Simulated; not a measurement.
Timings for Si2N2H6O: LDA, CCSD(T) and more

Si2N2H6O has 11 atoms, and is taken here as neutral and with spin multiplicity 1. A run at the CCSD(T)/def2-TZVPP level (261 basis functions) finished in 2.6 min, on 4 threads of an Arm Neoverse V1. Every run below took under five minutes.

Neighbour distances include: Si–Si 2.52 Å, Si–O 1.64 Å, Si–N 1.73 Å, Si–H 1.48 to 1.49 Å. Single points, run with an electronic-structure code. Each one ran with 4 threads of an Arm Neoverse V1.

Method     Basis                       Energy (hartree)  Correlation energy (hartree)  HOMO–LUMO gap (eV)  Dipole (D)  Wall time  Notes
LDA        def2-TZVPP (261 functions)  −763.81271        –                             5.08                –           1.4 s
revPBE-D4  def2-TZVPP (261 functions)  −767.41575        –                             5.18                –           2.1 s
B97M-V     def2-TZVPP (261 functions)  −767.39321        –                             5.76                –           9.0 s
r²SCAN-D4  def2-TZVPP (261 functions)  −767.43585        –                             5.86                1.12        5.5 s      also forces
HSE06-D4   def2-TZVPP (261 functions)  −767.11394        –                             6.61                –           3.5 s
LC-ωPBE    def2-TZVPP (261 functions)  −767.29048        –                             12.34               –           2.7 s
PBE0-D4    def2-TZVPP (261 functions)  −767.13654        –                             7.39                –           3.4 s
B2PLYP     def2-TZVPP (261 functions)  −767.21008        –                             –                   –           6.0 s      13 frozen orbitals
MP2        def2-QZVPP (491 functions)  −766.38129        −0.96009                      –                   –           23 s       13 frozen orbitals
RPA@PBE    def2-TZVPP (261 functions)  −766.77215        −1.44494                      –                   –           6.5 s      13 frozen orbitals
CCSD(T)    def2-TZVPP (261 functions)  −766.35311        −0.96040                      –                   –           2.6 min    13 frozen orbitals

At the same numerical settings on the same kind of machine, B2PLYP/def2-TZVPP took about 4.5 times as long as LDA/def2-TZVPP, RPA@PBE/def2-TZVPP about 4.8 times and CCSD(T)/def2-TZVPP about 120 times. No ratio to LDA/def2-TZVPP is drawn for r²SCAN-D4/def2-TZVPP or MP2/def2-QZVPP, since the runs differ in settings.

The CCSD(T)/def2-TZVPP run was launched with:
    dft run in.yaml --threads 4 --pin off --events-out ev --progress --plain --max-ram 10444MiB

Each time is the wall time of a single run on a shared host, where other jobs can slow it. The program was a development build of December 2026, and later builds may differ in speed. Unless noted, its times include a search for a lower state from other starts. Results belong to these settings; their convergence is not shown here.
